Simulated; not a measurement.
# What HF and r²SCAN cost for C5H7F3S

C5H7F3S (SMILES CC=C(C)SC(F)(F)F) has 16 atoms, and is taken here as neutral and with spin multiplicity 1. A run at the r²SCAN-D4/def2-SVP level (165 basis functions) took 2.7 s, on 4 threads of an Arm Neoverse V1. Every run below took under ten seconds.

Neighbour distances: C–S 1.80 to 1.83 Å, C–F 1.33 to 1.34 Å, C–C 1.33 to 1.49 Å, C–H 1.08 to 1.09 Å. Single points, computed with an electronic-structure code. Each run used 4 threads of an Arm Neoverse V1.
- r²SCAN-D4 (def2-SVP, 165 functions; no search from other starts): 2.7 s; energy −891.68942 hartree
- HF (STO-3G, 56 functions): 0.28 s; energy −878.38473 hartree

No cost ratio is given, since the runs differ in settings.

The r²SCAN-D4/def2-SVP run was launched with `dft run input.yaml --threads 4 --pin off --max-ram 7830MiB --events-out events.jsonl --progress --plain --runs-dir runs`.

Each time is the wall time of a single run on a host shared with other jobs, which makes it rough. The program was a development build of December 2026, and later builds may differ in speed. Unless noted, its times include a search for a lower state from other starts. The results hold for the settings shown, and need not be converged.
